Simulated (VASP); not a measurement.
# How long does r²SCAN take for HfPt2Si2?

The system is a crystal of composition HfPt2Si2. A run at the r²SCAN level (5 atoms, 7×7×7 k mesh) needed 3.8 min in VASP, with 1 MPI rank on an Intel Xeon Platinum 8488C (Sapphire Rapids). Every run below took under five minutes.

Cell: 5 atoms, space group I4/mmm, edges of 3.846, 3.846 and 5.659 Å, angles of 70.1°, 70.1° and 90°, 14.68 Å³ per atom. Single points with forces, stress and fields on a grid, computed with VASP 6.6.1. Settings: no spin polarisation.
- LDA (plane waves to 520 eV with PAW (Hf_pv, Pt, Si); 6×6×6 mesh): 41 s with 1 MPI rank on an AMD EPYC 7R13 (Zen 3); no gap, pressure 21.1 GPa, largest force 4.795 eV/Å
- PBE+U (plane waves to 520 eV with PAW (Hf_pv, Pt, Si); 5×5×5 mesh; U = 6 eV on Hf): 29 s with 1 MPI rank on an AMD EPYC 7R13 (Zen 3); no gap, pressure 38.0 GPa, largest force 5.192 eV/Å
- r²SCAN (plane waves to 550 eV with PAW (Hf_pv, Pt, Si); 7×7×7 mesh): 3.8 min with 1 MPI rank on an Intel Xeon Platinum 8488C (Sapphire Rapids); no gap, pressure 28.6 GPa, largest force 5.088 eV/Å

No ratio to PBE+U is drawn for r²SCAN, since the runs differ in hardware and settings. The forces show that the atoms are well away from equilibrium. The time of r²SCAN includes a first step with PBE, which took 59 s.

Each step of the r²SCAN run was launched with `mpirun -np 1 vasp_std > vasp.out`.

Times are wall-clock times, each measured once on a shared host, where other jobs can slow it. Results belong to these settings; their convergence is not shown here.
